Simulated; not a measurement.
# The cost of calculations on C3H5FMg

C3H5FMg (SMILES [F][Mg][CH]1CC1) has 10 atoms, and is taken here as neutral and with spin multiplicity 1. A run at the r²SCAN-D4/def2-SVP level (99 basis functions) needed 2.1 s, on 2 threads of an Arm Neoverse V1. Every run below took under ten seconds.

Neighbour distances: Mg–F 1.73 Å, Mg–C 2.05 Å, C–C 1.49 to 1.50 Å, C–H 1.08 Å. Single points, run with an electronic-structure code. Each one ran with 2 threads of an Arm Neoverse V1.

| Method | Basis | Energy (hartree) | Wall time | Notes |
| --- | --- | --- | --- | --- |
| r²SCAN-D4 | def2-SVP (99 functions) | −416.87065 | 2.1 s | no search from other starts |
| HF | STO-3G (34 functions) | −410.24407 | 0.14 s |  |

No ratio is drawn from the two times, since the runs differ in settings.

The r²SCAN-D4/def2-SVP run was launched with `dft run input.yaml --threads 2 --pin off --max-ram 4350MiB --events-out events.jsonl --progress --plain --runs-dir runs`.

Times are wall-clock times, each measured once on a host shared with other jobs, which makes it rough. The times of the program are those of a development build of December 2026. Unless noted, its times include a search for a lower state from other starts. The results hold for the settings shown, and need not be converged.
